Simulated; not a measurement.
# Si47C48Sb at 2 levels of theory: results, times and hardware

The system is a supercell of composition Si47C48Sb with a charge of −1 per cell. A run at the HSE06 level (96 atoms, 1×1×1 shifted k mesh) needed 18 s, on one NVIDIA GB200 GPU and 8 threads of an Arm Neoverse V2. Every run below took under a minute.

Cell: 96 atoms, edges of 9.234, 10.663 and 10.076 Å, angles of 90°, 10.33 Å³ per atom. Single point with forces, populations and analysis of states, computed with an electronic-structure code. Settings: plane waves to 420 eV with PAW; a 1×1×1 shifted k mesh; no spin polarisation; symmetry off. HSE06 took 18 s on one NVIDIA GB200 GPU and 8 threads of an Arm Neoverse V2. Result: largest force 0.184 eV/Å.

At one k point in this cell, the results of HSE06 may be off.

Starting cell: 96 atoms, edges of 9.234, 10.663 and 10.076 Å, angles of 90°, 10.33 Å³ per atom. Its atoms' positions may differ from those above. Relaxation of the atoms, run with an electronic-structure code. Further output: populations. Settings: plane waves to 420 eV with PAW; a 1×1×1 shifted k mesh; no spin polarisation; symmetry off. PBEsol took 3.8 s on one NVIDIA GB200 GPU and 8 threads of an Arm Neoverse V2. Result: gap 0.09 eV.

The HSE06 run was launched with `dft run in.yaml --threads 8 --pin off --max-ram 118750MiB --runs-dir r --events-out ev --progress --plain --backend cuda --devices 0, --max-vram 170GiB`.

Times are wall-clock times, each measured once on a shared host, where other jobs can slow it. Other jobs may have used the GPU too. The times of the program are those of a development build of December 2026. Gaps lie between the cell's highest filled and lowest empty level on the k mesh. The results hold for the settings shown, and need not be converged.
